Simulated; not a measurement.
What PBE and CCSD(T) cost for C2H7ClN2Si

C2H7ClN2Si (SMILES C=C[Si](N)(N)Cl) has 13 atoms, and is taken here as neutral and with spin multiplicity 1. A run at the CCSD(T)/def2-TZVPP level (306 basis functions) needed 8.5 s, on one NVIDIA H100 GPU and 2 threads of an AMD EPYC 7R13 (Zen 3). Every run below took under ten seconds.

Neighbour distances include: Si–Cl 2.08 Å, Si–N 1.70 Å, Si–C 1.86 Å, C–C 1.33 Å. Single points, run with an electronic-structure code. Hardware for each run: one NVIDIA H100 GPU and 2 threads of an AMD EPYC 7R13 (Zen 3).

Method     Basis                       Energy (hartree)  Correlation energy (hartree)  HOMO–LUMO gap (eV)  Dipole (D)  Wall time  Notes
PBE-D4     def2-TZVPP (306 functions)  −939.26971        –                             4.67                1.97        3.1 s      also forces
r²SCAN-D4  def2-TZVPP (306 functions)  −939.67970        –                             5.18                1.99        3.3 s      also forces
PBE0-D4    def2-TZVPP (306 functions)  −939.35284        –                             7.05                –           3.2 s
ωB97M-V    def2-TZVPP (306 functions)  −939.72213        –                             11.46               1.94        6.5 s      also forces
ωB97X-V    def2-TZVPP (306 functions)  −939.66963        –                             11.71               –           4.8 s
B2PLYP     def2-TZVPP (306 functions)  −939.43398        –                             –                   –           4.2 s      14 frozen orbitals
MP2        def2-QZVPP (578 functions)  −938.53720        −1.13792                      –                   –           5.5 s      14 frozen orbitals
CCSD(T)    def2-TZVPP (306 functions)  −938.52367        −1.15552                      –                   –           8.5 s      14 frozen orbitals

No ratio to PBE-D4/def2-TZVPP is drawn for the higher levels, because of different settings or a GPU on a shared host.

The CCSD(T)/def2-TZVPP run was launched with:
    dft run in.yaml --threads 2 --pin off --events-out ev --progress --plain --max-ram 22528MiB --backend cuda --devices 0, --max-vram 18GiB

Times are wall-clock times, each measured once on a shared host, where other jobs can slow it. Other jobs may have used the GPU too. The program was a development build of December 2026, and later builds may differ in speed. Unless noted, its times include a search for a lower state from other starts. The results hold for the settings shown, and need not be converged.
